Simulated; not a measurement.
# Timings for LuRhSi: PBE and r²SCAN

The system is a crystal of composition LuRhSi. A relaxation of cell and atoms at the r²SCAN level (12 atoms, 5×7×4 k mesh) needed 2.1 min, on 4 threads of an Intel Xeon 6975P-C (Granite Rapids).

Starting cell: 12 atoms, space group Pnma, edges of 6.691, 4.146 and 7.365 Å, angles of 90°, 17.03 Å³ per atom. Relaxation of cell and atoms, run with an electronic-structure code. Settings: plane waves to 500 eV with PAW (an earlier set); a 5×7×4 k mesh; no spin polarisation. r²SCAN took 2.1 min on 4 threads of an Intel Xeon 6975P-C (Granite Rapids). Result: relaxed volume 17.05 Å³/atom, no gap.

Starting cell: 12 atoms, space group Pnma, edges of 6.704, 4.161 and 7.327 Å, angles of 90°, 17.03 Å³ per atom. Relaxation of cell and atoms, run with an electronic-structure code. Settings: plane waves to 420 eV with PAW; a 6×10×6 k mesh; no spin polarisation. PBE took 17 min on 1 thread of an Arm Neoverse V2. Result: relaxed volume 17.32 Å³/atom, no gap.

The r²SCAN run was launched with `dft run input.yaml --threads 4 --pin off --max-ram 10240MiB --backend cpu --events-out ev --progress --plain --runs-dir out`.

Times are wall-clock times, each measured once on a shared host, where other jobs can slow it. The program was a development build of December 2026, and later builds may differ in speed. The results hold for the settings shown, and need not be converged.
